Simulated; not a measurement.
The cost of calculations on LiBHF

LiBHF (SMILES [Li][BH]F) has 4 atoms, and is taken here as neutral and with spin multiplicity 1. A run at the CCSD(T)/def2-TZVPP level (95 basis functions) finished in 4.5 s, on 1 thread of an Arm Neoverse V1. Every run below took under ten seconds.

Neighbour distances: B–F 1.34 Å, Li–B 2.23 Å, B–H 1.24 Å. Single points, computed with an electronic-structure code. Hardware for each run: 1 thread of an Arm Neoverse V1.

Method   Basis                       Energy (hartree)  Correlation energy (hartree)  HOMO–LUMO gap (eV)  Dipole (D)  Wall time  Notes
PBE0     def2-TZVPD (103 functions)  −132.70095        –                             3.48                5.91        1.8 s      also forces
CCSD(T)  def2-TZVPP (95 functions)   −132.61999        −0.42103                      –                   –           4.5 s      2 frozen orbitals

No ratio is drawn from the two times, since the runs differ in settings.

The CCSD(T)/def2-TZVPP run was launched with:
    dft run input.yaml --threads 1 --pin off --max-ram 2610MiB --events-out events.jsonl --progress --plain --runs-dir runs

Each time is the wall time of a single run on a shared host, where other jobs can slow it. The times of the program are those of a development build of December 2026. Unless noted, its times include a search for a lower state from other starts. The results hold for the settings shown, and need not be converged.
